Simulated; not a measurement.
# What PBE and r²SCAN cost for NbInO3

The system is a crystal of composition NbInO3. A run at the r²SCAN level (5 atoms, 10×6×8 k mesh) finished in 61 s, on 1 thread of an Arm Neoverse V1. Every run below took under five minutes.

Cell: 5 atoms, space group Pmm2, edges of 3.047, 6.133 and 4.037 Å, angles of 90°, 15.09 Å³ per atom. Single points with forces and stress, computed with an electronic-structure code. Settings: a 10×6×8 k mesh; no spin polarisation. Hardware for each run: 1 thread of an Arm Neoverse V1.

| Method | Basis | Gap (eV) | Pressure (GPa) | Largest force (eV/Å) | Wall time | Notes |
| --- | --- | --- | --- | --- | --- | --- |
| PBE | PAW, 420 eV | none | 0.0 | 0.003 | 2.3 min | also bands on a path, DOS, Bader charges, populations and fields on a grid |
| r²SCAN | PAW, 500 eV | none | −4.4 | 0.222 | 61 s |  |

No cost ratio is given, since the runs differ in settings.

The r²SCAN run was launched with `dft run input.yaml --threads 1 --pin off --max-ram 2560MiB --backend cpu --events-out ev --progress --plain --runs-dir out`.

Each time is the wall time of a single run on a host shared with other jobs, which makes it rough. The times of the program are those of a development build of December 2026. Results belong to these settings; their convergence is not shown here.
